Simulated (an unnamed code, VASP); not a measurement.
# Timings for BaBr2: PBEsol and PBE0

The system is a periodic cell of composition BaBr2. A run at the PBE0 level (24 atoms, 2×1×1 k mesh) took 2.5 min in VASP, on one NVIDIA H100 GPU and 1 MPI rank on an AMD EPYC 7R13 (Zen 3).

Cell: 24 atoms, space group Pnma, edges of 8.151, 12.755 and 9.828 Å, angles of 90°, 90° and 50.3°, 32.75 Å³ per atom. Single point with forces and stress, computed with VASP 6.6.1. Settings: plane waves to 520 eV with PAW (Ba_sv, Br); a 2×1×1 k mesh; no spin polarisation. PBE0 (PRECFOCK = Fast) took 2.5 min on one NVIDIA H100 GPU and 1 MPI rank on an AMD EPYC 7R13 (Zen 3). Result: gap 6.15 eV, pressure 2.1 GPa, largest force 0.051 eV/Å.

The time of PBE0 includes a first step with PBE, which took 34 s.

Starting cell: 24 atoms, space group P1, edges of 9.513, 9.513 and 9.828 Å, angles of 90°, 90° and 117.9°, 32.75 Å³ per atom. Relaxation of the atoms, computed with the unnamed code. Settings: plane waves to 420 eV with PAW; a 2×2×2 shifted k mesh; no spin polarisation. PBEsol result: gap 4.52 eV.

Each step of the PBE0 run was launched with `mpirun -np 1 vasp_std > vasp.out`.

Each time is the wall time of a single run on a shared host, where other jobs can slow it. Other jobs may have used the GPU too. Gaps are read on the k mesh, which can miss the band edges. The results hold for the settings shown, and need not be converged.
